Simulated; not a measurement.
# Timings for W23ZnS47: r²SCAN and HSE06

The system is a supercell of composition W23ZnS47. A run at the HSE06 level (71 atoms, 1×1×1 shifted k mesh) finished in 26 s, on one NVIDIA H100 GPU and 4 threads of an AMD EPYC 7R13 (Zen 3). Every run below took under a minute.

Cell: 71 atoms, edges of 10.833, 10.833 and 12.165 Å, angles of 90°, 90° and 120°, 17.41 Å³ per atom. Single points with forces, computed with an electronic-structure code. Settings: a 1×1×1 shifted k mesh; no spin polarisation. Hardware for each run: one NVIDIA H100 GPU and 4 threads of an AMD EPYC 7R13 (Zen 3).

| Method | Basis | Gap (eV) | Largest force (eV/Å) | Wall time |
| --- | --- | --- | --- | --- |
| r²SCAN | PAW (an earlier set), 500 eV | 0.68 | 0.312 | 4.2 s |
| HSE06 | PAW (an earlier set), 420 eV | – | 0.545 | 26 s |

No ratio is drawn from the two times, since the runs differ in settings. At one k point in this cell, the results of HSE06 may be off.

Each time is the wall time of a single run on a shared host, where other jobs can slow it. Other jobs may have used the GPU too. The program was a development build of December 2026, and later builds may differ in speed. Gaps lie between the cell's highest filled and lowest empty level on the k mesh. Results belong to these settings; their convergence is not shown here.
